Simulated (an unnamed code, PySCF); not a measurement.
How long does CCSD(T) take for CH6ClFSi2?

CH6ClFSi2 (SMILES C[SiH](F)[SiH2]Cl) has 11 atoms, and is taken here as neutral and with spin multiplicity 1. A run at the CCSD(T)/def2-TZVPP level (272 basis functions) finished in 1.7 min in the unnamed code, on 4 threads of an Intel Xeon at 2.8 GHz.

Neighbour distances include: Si–Cl 2.07 Å, Si–Si 2.35 Å, Si–F 1.61 Å, Si–C 1.86 Å. Single points, computed with the unnamed code. Each one ran with 4 threads of an Intel Xeon at 2.8 GHz.

Method      Basis                       Energy (hartree)  Correlation energy (hartree)  HOMO–LUMO gap (eV)  Dipole (D)  Wall time  Notes
BLYP-D4     def2-TZVPP (272 functions)  −1180.93231       –                             5.13                –           1.9 s
revPBE-D4   def2-TZVPP (272 functions)  −1180.72924       –                             5.13                –           2.0 s
B97M-V      def2-TZVPP (272 functions)  −1180.66135       –                             5.61                –           7.0 s
r²SCAN-D4   def2-TZVPP (272 functions)  −1180.81478       –                             5.64                0.97        4.1 s      also forces
HSE06-D4    def2-TZVPP (272 functions)  −1180.39924       –                             6.37                –           3.4 s
PBE0-D4     def2-TZVPP (272 functions)  −1180.42753       –                             7.14                –           3.2 s
r²SCANh-D4  def2-TZVPP (272 functions)  −1180.80427       –                             6.38                –           4.7 s
B2PLYP      def2-TZVPP (272 functions)  −1180.49703       –                             –                   –           4.8 s      17 frozen orbitals
MP2         def2-QZVPP (504 functions)  −1179.36062       −0.93239                      –                   –           18 s       17 frozen orbitals
RPA@PBE     def2-TZVPP (272 functions)  −1179.77262       −1.44987                      –                   –           4.6 s      17 frozen orbitals
CCSD(T)     def2-TZVPP (272 functions)  −1179.34061       −0.95010                      –                   –           1.7 min    17 frozen orbitals

On like hardware and at like settings, B2PLYP/def2-TZVPP took about 2.5 times as long as BLYP-D4/def2-TZVPP, RPA@PBE/def2-TZVPP about 2.4 times and CCSD(T)/def2-TZVPP about 52 times. No ratio to BLYP-D4/def2-TZVPP is drawn for r²SCAN-D4/def2-TZVPP or MP2/def2-QZVPP, since the runs differ in settings.

Neighbour distances include: Si–Cl 2.07 Å, Si–Si 2.35 Å, Si–F 1.61 Å, Si–C 1.86 Å. Single points, run with PySCF 2.14.0. Each run used 1 thread of an Intel Xeon at 2.5 GHz (Skylake/Cascade Lake).

Method   Basis                     Energy (hartree)  Correlation energy (hartree)  HOMO–LUMO gap (eV)  Dipole (D)  Notes
HF       def2-SVP (112 functions)  −1177.84373       –                             13.95               2.29        also forces
PBE0     def2-SVP (112 functions)  −1179.87665       –                             7.56                2.02        also forces
CCSD(T)  6-31G** (112 functions)   −1178.93185       −0.69370                      –                   –           17 frozen orbitals

The CCSD(T)/def2-TZVPP run was launched with:
    dft run in.yaml --threads 4 --pin off --events-out ev --progress --plain --max-ram 10444MiB

Times are wall-clock times, each measured once on a shared host, where other jobs can slow it. The times of the unnamed code are those of a development build of December 2026. Unless noted, its times include a search for a lower state from other starts. The results hold for the settings shown, and need not be converged.
